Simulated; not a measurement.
How long does r²SCAN take for C3H8Ge?

C3H8Ge (SMILES CC[CH][GeH2+]) has 12 atoms, and is taken here with a charge of +1 and with spin multiplicity 2. A run at the r²SCAN-D4/def2-SVP level (114 basis functions) finished in 4.2 s, on 2 threads of an Arm Neoverse V1. Every run below took under ten seconds.

Neighbour distances: Ge–C 1.89 Å, C–C 1.46 to 1.52 Å, Ge–H 1.51 Å, C–H 1.09 to 1.10 Å. Single points, computed with an electronic-structure code. Settings: unrestricted. Each run used 2 threads of an Arm Neoverse V1.

Method     Basis                     Energy (hartree)  Wall time  Notes
r²SCAN-D4  def2-SVP (114 functions)  −2195.35649       4.2 s      no search from other starts
HF         STO-3G (41 functions)     −2168.39181       0.30 s

No cost ratio is given, since the runs differ in settings.

The r²SCAN-D4/def2-SVP run was launched with:
    dft run input.yaml --threads 2 --pin off --max-ram 4350MiB --events-out events.jsonl --progress --plain --runs-dir runs

Each time is the wall time of a single run on a host shared with other jobs, which makes it rough. The program was a development build of December 2026, and later builds may differ in speed. Unless noted, its times include a search for a lower state from other starts. The results hold for the settings shown, and need not be converged.
